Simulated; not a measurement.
# The cost of calculations on InSiNH

InSiNH has 4 atoms, and is taken here as neutral and with spin multiplicity 2. A run at the CCSD(T)/def2-TZVPP level (137 basis functions) finished in 71 s, on 2 threads of an AMD EPYC 7B13 (Zen 3).

Neighbour distances: In–Si 2.84 Å, Si–N 1.55 Å, N–H 1.00 Å. Single points, run with an electronic-structure code. Settings: def2-TZVPP (137 functions); unrestricted; core potential. Each one ran with 2 threads of an AMD EPYC 7B13 (Zen 3).

| Method | Energy (hartree) | Correlation energy (hartree) | Wall time | Notes |
| --- | --- | --- | --- | --- |
| PBE-D4 | −534.78526 | – | 15 s |  |
| r²SCAN-D4 | −534.99583 | – | 31 s |  |
| B3LYP-D4 | −535.08104 | – | 22 s |  |
| PBE0-D4 | −534.79781 | – | 22 s |  |
| ωB97M-V | −534.89226 | – | 57 s |  |
| CCSD(T) | −533.77625 | −0.60279 | 71 s | 10 frozen orbitals |

No ratio to PBE-D4 is drawn for the higher levels, because of different settings or searches for a lower state.

The CCSD(T) run was launched with `dft run in.yaml --threads 2 --pin off --events-out ev --progress --plain --max-ram 4352MiB`.

Times are wall-clock times, each measured once on a shared host, where other jobs can slow it. The program was a development build of December 2026, and later builds may differ in speed. Unless noted, its times include a search for a lower state from other starts. Results belong to these settings; their convergence is not shown here.
